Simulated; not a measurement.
# Timings for CH6B2Si: HF and r²SCAN

CH6B2Si has 10 atoms, and is taken here as neutral and with spin multiplicity 1. A run at the r²SCAN-D4/def2-SVP level (90 basis functions) took 10 s, on 1 thread of an AMD EPYC (Zen 3). Every run below took under a minute.

Neighbour distances include: Si–C 1.92 Å, B–Si 1.84 Å, B–B 1.41 Å, Si–H 1.49 Å. No bond of normal length joins CH4B2Si, H and H, which come within 0.79 Å. Single points, run with an electronic-structure code. Each one ran with 1 thread of an AMD EPYC (Zen 3).

| Method | Basis | Energy (hartree) | Wall time | Notes |
| --- | --- | --- | --- | --- |
| r²SCAN-D4 | def2-SVP (90 functions) | −380.34221 | 10 s | no search from other starts |
| HF | STO-3G (30 functions) | −374.82065 | 2.7 s |  |

No ratio is drawn from the two times, since the runs differ in settings. A busy host probably lengthened the runs of r²SCAN-D4/def2-SVP and HF/STO-3G.

The r²SCAN-D4/def2-SVP run was launched with `dft run input.yaml --threads 1 --pin off --max-ram 2610MiB --events-out events.jsonl --progress --plain --runs-dir runs`.

Each time is the wall time of a single run on a host shared with other jobs, which makes it rough. The program was a development build of December 2026, and later builds may differ in speed. Unless noted, its times include a search for a lower state from other starts. Results belong to these settings; their convergence is not shown here.
